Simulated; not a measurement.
# The cost of calculations on C12H8O3S2

C12H8O3S2 (SMILES Sc1ccc(-c2ccc(-c3ccc(S)o3)o2)o1) has 25 atoms, and is taken here as neutral and with spin multiplicity 3, which need not be its ground state. A run at the PBE0-D4/def2-TZVP level (587 basis functions) finished in 16 s, on one NVIDIA H100 GPU and 2 threads of an AMD EPYC 7R13 (Zen 3). Every run below took under a minute.

Neighbour distances include: C–S 1.75 Å, C–O 1.37 Å, C–C 1.38 to 1.43 Å, S–H 1.37 Å. Single points, run with an electronic-structure code. Settings: def2-TZVP (587 functions); unrestricted; no search from other starts; density fitting. Each run used one NVIDIA H100 GPU and 2 threads of an AMD EPYC 7R13 (Zen 3).

| Method | Energy (hartree) | Wall time | Notes |
| --- | --- | --- | --- |
| PBE-D4 | −1483.19873 | 12 s | started from an earlier run |
| PBE0-D4 | −1483.26557 | 16 s |  |

No cost ratio is given, since the runs differ in settings.

The PBE0-D4 run was launched with `dft run in.yaml --threads 2 --pin off --events-out ev --progress --plain --max-ram 32768MiB --backend cuda --devices 0, --max-vram 18GiB`.

Times are wall-clock times, each measured once on a shared host, where other jobs can slow it. Other jobs may have used the GPU too. The times of the program are those of a development build of December 2026. Results belong to these settings; their convergence is not shown here.
